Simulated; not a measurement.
How long does RPA@PBE take for K2Na6?

K2Na6 has 8 atoms, and is taken here with a charge of +1 and with spin multiplicity 2. A run at the RPA@PBE/def2-TZVP level (258 basis functions) finished in 29 s, on 4 threads of an Arm Neoverse V1, building on an earlier run. Every run below took under five minutes.

Neighbour distances: K–K 4.82 Å, K–Na 3.97 to 4.23 Å, Na–Na 3.41 to 3.77 Å. Single points, computed with an electronic-structure code. Settings: unrestricted; no search from other starts. Each run used 4 threads of an Arm Neoverse V1.

Method    Basis                      Energy (hartree)  Correlation energy (hartree)  Wall time  Notes
PBE       def2-TZVP (258 functions)  −2172.39671       –                             15 s       started from an earlier run; also forces
r²SCAN    def2-TZVP (258 functions)  −2173.25066       –                             1.8 min    started from an earlier run
HF        STO-3G (80 functions)      −2144.57264       –                             1.4 s
HSE06     def2-TZVP (258 functions)  −2172.52789       –                             29 s       started from an earlier run
LC-ωPBE   def2-TZVP (258 functions)  −2172.79765       –                             66 s       started from an earlier run
PBE0      def2-TZVP (258 functions)  −2172.57300       –                             33 s       started from an earlier run
PBE-QIDH  def2-TZVP (258 functions)  −2172.14499       –                             1.7 min    16 frozen orbitals; started from an earlier run
MP2       def2-TZVP (258 functions)  −2170.72220       −1.37483                      39 s       16 frozen orbitals; started from an earlier run
RPA@PBE   def2-TZVP (258 functions)  −2171.45384       −2.15247                      29 s       16 frozen orbitals; started from an earlier run

No ratio to PBE/def2-TZVP is drawn for the higher levels, since the runs differ in settings. ⟨S²⟩ of the unrestricted determinant reaches 1.78, against 0.75 for a pure spin state.

The RPA@PBE/def2-TZVP run was launched with:
    dft run in.yaml --threads 4 --pin off --events-out ev --progress --plain --max-ram 8704MiB

Times are wall-clock times, each measured once on a shared host, where other jobs can slow it. The program was a development build of December 2026, and later builds may differ in speed. Results belong to these settings; their convergence is not shown here.
